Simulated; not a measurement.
# The cost of calculations on C4H7NO2S

C4H7NO2S (SMILES CC(=O)C(S)C(N)=O) has 15 atoms, and is taken here as neutral and with spin multiplicity 1. A run at the CCSD(T)/def2-SVP level (151 basis functions) needed 55 s, on 4 threads of an Arm Neoverse V1.

Neighbour distances include: C–S 1.83 Å, C–O 1.21 to 1.22 Å, C–N 1.35 Å, C–C 1.51 to 1.56 Å. Single points, computed with an electronic-structure code. Each run used 4 threads of an Arm Neoverse V1.
- MP2 (def2-TZVPP, 357 functions; 12 frozen orbitals): 13 s; energy −758.92561 hartree, correlation energy −1.50056 hartree
- CCSD(T) (def2-SVP, 151 functions; 12 frozen orbitals): 55 s; energy −758.16838 hartree, correlation energy −1.29975 hartree

No ratio is drawn from the two times, since the runs differ in settings.

Another geometry was used too. Neighbour distances include: C–S 1.84 Å, C–O 1.21 Å, C–N 1.35 Å, C–C 1.50 to 1.53 Å. Single point, run with an electronic-structure code. Settings: def2-SVP (151 functions); no search from other starts. r²SCAN-D4 took 2.9 s on 4 threads of an Arm Neoverse V1. Result: energy −759.43777 hartree.

The CCSD(T)/def2-SVP run was launched with `dft run input.yaml --threads 4 --pin off --max-ram 7830MiB --events-out events.jsonl --progress --plain --runs-dir runs`.

Each time is the wall time of a single run on a shared host, where other jobs can slow it. The program was a development build of December 2026, and later builds may differ in speed. Unless noted, its times include a search for a lower state from other starts. The results hold for the settings shown, and need not be converged.
